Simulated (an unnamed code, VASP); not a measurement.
SrWO4 at 2 levels of theory: results, times and hardware

The system is a periodic cell of composition SrWO4. A relaxation of cell and atoms at the r²SCAN+rVV10 level (6 atoms, 6×6×6 k mesh) needed 2.0 min in the unnamed code, on 2 threads of an Arm Neoverse V2.

Starting cell: 6 atoms, edges of 6.761 Å, angles of 120.2°, 120.2° and 89.7°, 36.33 Å³ per atom. Relaxation of cell and atoms, computed with the unnamed code. Further output: fields on a grid. Settings: plane waves to 500 eV with PAW; a 6×6×6 k mesh; no spin polarisation. r²SCAN+rVV10 took 2.0 min on 2 threads of an Arm Neoverse V2. Result: relaxed volume 36.61 Å³/atom, gap 5.39 eV.

The cell is the same as at the start above. Single point with forces and stress, computed with VASP 6.6.1. Settings: plane waves to 600 eV with PAW (O, Sr_sv, W_sv); a 6×6×6 k mesh; no spin polarisation; PBEsol. Result: gap 4.98 eV, pressure 0.7 GPa, largest force 0.383 eV/Å.

The r²SCAN+rVV10 run was launched with:
    dft run input.yaml --threads 2 --pin off --max-ram 2211MiB --backend cpu --events-out ev --progress --plain --runs-dir out

Each time is the wall time of a single run on a host shared with other jobs, which makes it rough. The unnamed code was a development build of December 2026, and later builds may differ in speed. Gaps are read on the k mesh, which can miss the band edges. Results belong to these settings; their convergence is not shown here.
